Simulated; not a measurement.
# What PBE and CCSDT(Q) cost for Si2N

Si2N has 3 atoms, and is taken here as neutral and with spin multiplicity 4, which need not be its ground state. A run at the CCSDT(Q)/cc-pVTZ level (98 basis functions) needed 96 s, on one NVIDIA H100 GPU and 2 threads of an AMD EPYC 7R13 (Zen 3).

Neighbour distances: Si–Si 2.24 Å, Si–N 1.66 Å. Single points, run with an electronic-structure code.

| Method | Basis | Energy (hartree) | Correlation energy (hartree) | Wall time | Hardware | Notes |
| --- | --- | --- | --- | --- | --- | --- |
| LDA | cc-pVTZ (98 functions) | −630.82361 | – | 15 s | 1 × NVIDIA H100 + 2 threads, AMD EPYC 7R13 (Zen 3) | unrestricted |
| PBE | cc-pVTZ (98 functions) | −633.22782 | – | 5.5 s | 1 × NVIDIA H100 + 2 threads, AMD EPYC 7R13 (Zen 3) | unrestricted |
| r²SCAN | cc-pVTZ (98 functions) | −633.49949 | – | 7.0 s | 1 × NVIDIA H100 + 2 threads, AMD EPYC 7R13 (Zen 3) | unrestricted |
| HF | cc-pVTZ (98 functions) | −632.19256 | – | 15 s | 1 thread, AMD EPYC 7R13 (Zen 3) | unrestricted |
| B3LYP | cc-pVTZ (98 functions) | −633.61190 | – | 7.5 s | 1 × NVIDIA H100 + 2 threads, AMD EPYC 7R13 (Zen 3) | unrestricted |
| PBE0 | cc-pVTZ (98 functions) | −633.26984 | – | 9.5 s | 1 × NVIDIA H100 + 2 threads, AMD EPYC 7R13 (Zen 3) | unrestricted |
| ωB97M-V | cc-pVTZ (98 functions) | −633.52025 | – | 11 s | 1 × NVIDIA H100 + 2 threads, AMD EPYC 7R13 (Zen 3) | unrestricted |
| B2PLYP | cc-pVTZ (98 functions) | −633.29456 | – | 14 s | 1 × NVIDIA H100 + 2 threads, AMD EPYC 7R13 (Zen 3) | 11 frozen orbitals; unrestricted |
| MP2 | cc-pVDZ (50 functions) | −633.52683 | −0.25928 | 8.5 s | 1 thread, Arm Neoverse N1 | no frozen orbitals; unrestricted; density fitting; scalar-relativistic |
| RPA@PBE | cc-pVTZ (98 functions) | −632.76213 | −0.61584 | 21 s | 1 × NVIDIA H100 + 2 threads, AMD EPYC 7R13 (Zen 3) | 11 frozen orbitals; unrestricted |
| FIC-NEVPT4(SD)(11,8) | 6-31G (35 functions) | −632.21503 | – | 7.0 s | 1 thread, Arm Neoverse N1 | frozen core; restricted open-shell; no search from other starts |
| CCSD(T) | cc-pVTZ (98 functions) | −632.57366 | −0.38108 | 44 s | 1 × NVIDIA H100 + 2 threads, AMD EPYC 7R13 (Zen 3) | 11 frozen orbitals; unrestricted |
| CCSD(T) | def2-QZVPP (197 functions) | −632.60862 | −0.40329 | 4.1 min | 4 threads, Arm Neoverse V1 | 11 frozen orbitals; unrestricted |
| CCSDT(Q) | cc-pVTZ (98 functions) | −632.57948 | −0.38690 | 96 s | 1 × NVIDIA H100 + 2 threads, AMD EPYC 7R13 (Zen 3) | 11 frozen orbitals; unrestricted |

No ratio to PBE/cc-pVTZ is drawn for the higher levels, because of different hardware or settings or searches for a lower state. ⟨S²⟩ of the unrestricted determinant reaches 4.08, against 3.75 for a pure spin state. CCSDT(Q)/cc-pVTZ lies 5.82 millihartree below CCSD(T)/cc-pVTZ. The T1 diagnostic reaches 0.063, so coupled cluster is less dependable here than usual.

The CCSDT(Q)/cc-pVTZ run was launched with `dft run in.yaml --threads 2 --pin off --events-out ev --progress --plain --max-ram 24576MiB --backend cuda --devices 0, --max-vram 18GiB`.

Each time is the wall time of a single run on a host shared with other jobs, which makes it rough. Other jobs may have used the GPU too. The program was a development build of December 2026, and later builds may differ in speed. Unless noted, its times include a search for a lower state from other starts. The results hold for the settings shown, and need not be converged.
